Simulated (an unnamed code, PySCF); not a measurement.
# The cost of calculations on CH11FSi4

CH11FSi4 (SMILES F[SiH]([SiH3])[SiH2]C[SiH3]) has 17 atoms, and is taken here as neutral and with spin multiplicity 1.

Neighbour distances include: Si–Si 2.31 to 2.32 Å, Si–F 1.63 Å, Si–C 1.90 Å, Si–H 1.47 Å. Single points, run with the unnamed code. Each one ran with 4 threads of an Arm Neoverse V2.

| Method | Basis | Energy (hartree) | Wall time | Notes |
| --- | --- | --- | --- | --- |
| r²SCAN-D4 | def2-SVP (155 functions) | −1301.92968 | 2.4 s | no search from other starts |
| HF | STO-3G (57 functions) | −1284.32783 | 0.20 s |  |

No ratio is drawn from the two times, since the runs differ in settings.

Another geometry was used too. Neighbour distances include: Si–Si 2.32 Å, Si–F 1.63 Å, Si–C 1.90 to 1.91 Å, Si–H 1.47 Å. NMR calculation with field gradients and fields on a grid, run with PySCF 2.14.0 (with in-house routines). Settings: pcSseg-1 (185 functions); density fitting; PBE0. Result: mean C shielding 202.2 ppm, mean H shielding 28.25 ppm, HOMO–LUMO gap 6.94 eV.

The r²SCAN-D4/def2-SVP run was launched with `dft run input.yaml --threads 4 --pin off --max-ram 7830MiB --events-out events.jsonl --progress --plain --runs-dir runs`.

Each time is the wall time of a single run on a host shared with other jobs, which makes it rough. The unnamed code was a development build of December 2026, and later builds may differ in speed. Unless noted, its times include a search for a lower state from other starts. Results belong to these settings; their convergence is not shown here.
